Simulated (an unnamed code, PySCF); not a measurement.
# C5H7O at 4 levels of theory: results, times and hardware

C5H7O (SMILES [O+]#CCC1CC1) has 13 atoms, and is taken here with a charge of +1 and with spin multiplicity 1. A run at the CCSD(T)/def2-SVP level (119 basis functions) took 12 s in the unnamed code, on 2 threads of an Intel Xeon.

Neighbour distances: C–O 1.12 Å, C–C 1.43 to 1.53 Å, C–H 1.09 to 1.11 Å. Single points, run with the unnamed code. Hardware for each run: 2 threads of an Intel Xeon.
- MP2 (def2-TZVPP, 284 functions; 6 frozen orbitals): 9.9 s; energy −269.10221 hartree, correlation energy −1.02509 hartree
- CCSD(T) (def2-SVP, 119 functions; 6 frozen orbitals): 12 s; energy −268.69092 hartree, correlation energy −0.92096 hartree

No cost ratio is given, since the runs differ in settings.

Another geometry was used too. Neighbour distances: C–O 1.12 Å, C–C 1.38 to 1.55 Å, C–H 1.08 to 1.10 Å. NMR calculation with field gradients, run with PySCF 2.14.0 (with in-house routines). Settings: IGLO-II (174 functions); density fitting; ωB97X-D on 1 thread of an Arm Neoverse V2. Result: mean C shielding 144.1 ppm, mean H shielding 30.00 ppm, HOMO–LUMO gap 9.77 eV.

Neighbour distances: C–O 1.12 Å, C–C 1.38 to 1.55 Å, C–H 1.08 to 1.10 Å. Single point, computed with the unnamed code. Settings: def2-SVP (119 functions); no search from other starts. r²SCAN-D4 took 3.9 s on 2 threads of an Intel Xeon. Result: energy −269.27180 hartree.

The CCSD(T)/def2-SVP run was launched with `dft run input.yaml --threads 2 --pin off --max-ram 4350MiB --events-out events.jsonl --progress --plain --runs-dir runs`.

Each time is the wall time of a single run on a shared host, where other jobs can slow it. The unnamed code was a development build of December 2026, and later builds may differ in speed. Unless noted, its times include a search for a lower state from other starts. Results belong to these settings; their convergence is not shown here.
